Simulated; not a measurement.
# GeH4Se3: results and run times by method

GeH4Se3 (SMILES [SeH][GeH]([SeH])[SeH]) has 8 atoms, and is taken here as neutral and with spin multiplicity 1. A run at the CCSD(T)/def2-SVP level (148 basis functions) needed 47 s, on 4 threads of an Arm Neoverse V1. Every run below took under a minute.

Neighbour distances: Ge–Se 2.35 Å, Se–H 1.47 Å, Ge–H 1.54 Å. Single points, computed with an electronic-structure code. Each run used 4 threads of an Arm Neoverse V1.

| Method | Basis | Energy (hartree) | Correlation energy (hartree) | HOMO–LUMO gap (eV) | Dipole (D) | Wall time | Notes |
| --- | --- | --- | --- | --- | --- | --- | --- |
| LDA | def2-TZVPP (248 functions) | −9270.71405 | – | 3.75 | – | 2.3 s |  |
| BLYP-D4 | def2-TZVPP (248 functions) | −9284.33133 | – | 3.76 | – | 3.9 s |  |
| B97M-V | def2-TZVPP (248 functions) | −9282.45321 | – | 4.52 | – | 20 s |  |
| r²SCAN-D4 | def2-TZVPP (248 functions) | −9284.11888 | – | 4.36 | 1.68 | 9.5 s | also forces |
| BHLYP-D4 | def2-TZVPP (248 functions) | −9284.11036 | – | 7.76 | – | 11 s |  |
| HSE06-D4 | def2-TZVPP (248 functions) | −9283.06282 | – | 5.12 | – | 12 s |  |
| PBE0-D4 | def2-TZVPP (248 functions) | −9283.05347 | – | 5.88 | – | 11 s |  |
| B2PLYP | def2-TZVPP (248 functions) | −9282.64812 | – | – | – | 15 s | 36 frozen orbitals |
| MP2 | def2-TZVPP (248 functions) | −9278.39368 | −1.07648 | – | – | 11 s | 36 frozen orbitals |
| RPA@PBE | def2-TZVPP (248 functions) | −9278.87628 | −1.64309 | – | – | 13 s | 36 frozen orbitals |
| CCSD(T) | def2-SVP (148 functions) | −9277.13525 | −0.98005 | – | – | 47 s | 36 frozen orbitals |

With matching settings and hardware, B2PLYP/def2-TZVPP took about 6.6 times as long as LDA/def2-TZVPP, MP2/def2-TZVPP about 4.9 times and RPA@PBE/def2-TZVPP about 5.8 times. No ratio to LDA/def2-TZVPP is drawn for r²SCAN-D4/def2-TZVPP or CCSD(T)/def2-SVP, since the runs differ in settings.

The CCSD(T)/def2-SVP run was launched with `dft run in.yaml --threads 4 --pin off --events-out ev --progress --plain --max-ram 11315MiB`.

Each time is the wall time of a single run on a host shared with other jobs, which makes it rough. The times of the program are those of a development build of December 2026. Unless noted, its times include a search for a lower state from other starts. The results hold for the settings shown, and need not be converged.
